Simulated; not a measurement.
# C4H6BClGe at 3 levels of theory: results, times and hardware

C4H6BClGe (SMILES ClB1C=CC=[C]1[GeH3]) has 13 atoms, and is taken here as neutral and with spin multiplicity 1. A run at the CCSD(T)/def2-SVP level (150 basis functions) needed 1.7 min, on 2 threads of an Intel Xeon at 2.5 GHz (Skylake/Cascade Lake). Every run below took under five minutes.

Neighbour distances include: Ge–C 1.94 Å, B–Cl 1.75 Å, C–C 1.36 to 1.51 Å, B–C 1.58 to 1.59 Å. Single points, run with an electronic-structure code. Hardware for each run: 2 threads of an Intel Xeon at 2.5 GHz (Skylake/Cascade Lake).

| Method | Basis | Energy (hartree) | Correlation energy (hartree) | Wall time | Notes |
| --- | --- | --- | --- | --- | --- |
| MP2 | def2-TZVPP (329 functions) | −2715.75028 | −1.16346 | 51 s | 19 frozen orbitals |
| CCSD(T) | def2-SVP (150 functions) | −2715.02603 | −1.05090 | 1.7 min | 19 frozen orbitals |

No cost ratio is given, since the runs differ in settings.

Another geometry was used too. Neighbour distances include: Ge–C 1.93 Å, B–Cl 1.68 Å, C–C 1.34 to 1.48 Å, B–C 1.57 to 1.58 Å. Single point, computed with an electronic-structure code. Settings: def2-SVP (150 functions); no search from other starts. r²SCAN-D4 took 6.0 s on 2 threads of an Intel Xeon at 2.5 GHz (Skylake/Cascade Lake). Result: energy −2717.39300 hartree, HOMO–LUMO gap 2.16 eV.

The CCSD(T)/def2-SVP run was launched with `dft run input.yaml --threads 2 --pin off --max-ram 5220MiB --events-out events.jsonl --progress --plain --runs-dir runs`.

Times are wall-clock times, each measured once on a shared host, where other jobs can slow it. The times of the program are those of a development build of December 2026. Unless noted, its times include a search for a lower state from other starts. Results belong to these settings; their convergence is not shown here.
